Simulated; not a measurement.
# What r²SCAN and CCSD(T) cost for C4H4F3N

C4H4F3N (SMILES NCC#CC(F)(F)F) has 12 atoms, and is taken here as neutral and with spin multiplicity 1. A run at the CCSD(T)/def2-SVP level (132 basis functions) took 56 s, on 2 threads of an Arm Neoverse V2.

Neighbour distances include: C–F 1.34 Å, C–N 1.46 Å, C–C 1.21 to 1.47 Å, N–H 1.02 Å. Single points, run with an electronic-structure code. Each one ran with 2 threads of an Arm Neoverse V2.
- MP2 (def2-TZVPP, 304 functions; 8 frozen orbitals): 12 s; energy −508.29160 hartree, correlation energy −1.57670 hartree
- CCSD(T) (def2-SVP, 132 functions; 8 frozen orbitals): 56 s; energy −507.40988 hartree, correlation energy −1.30659 hartree

No ratio is drawn from the two times, since the runs differ in settings.

Another geometry was used too. Neighbour distances include: C–F 1.34 Å, C–N 1.45 Å, C–C 1.20 to 1.45 Å, N–H 1.01 Å. Single point, run with an electronic-structure code. Settings: def2-SVP (132 functions); no search from other starts. r²SCAN-D4 took 2.7 s on 2 threads of an Arm Neoverse V2. Result: energy −508.40974 hartree, HOMO–LUMO gap 5.44 eV.

The CCSD(T)/def2-SVP run was launched with `dft run input.yaml --threads 2 --pin off --max-ram 5220MiB --events-out events.jsonl --progress --plain --runs-dir runs`.

Times are wall-clock times, each measured once on a host shared with other jobs, which makes it rough. The times of the program are those of a development build of December 2026. Unless noted, its times include a search for a lower state from other starts. The results hold for the settings shown, and need not be converged.
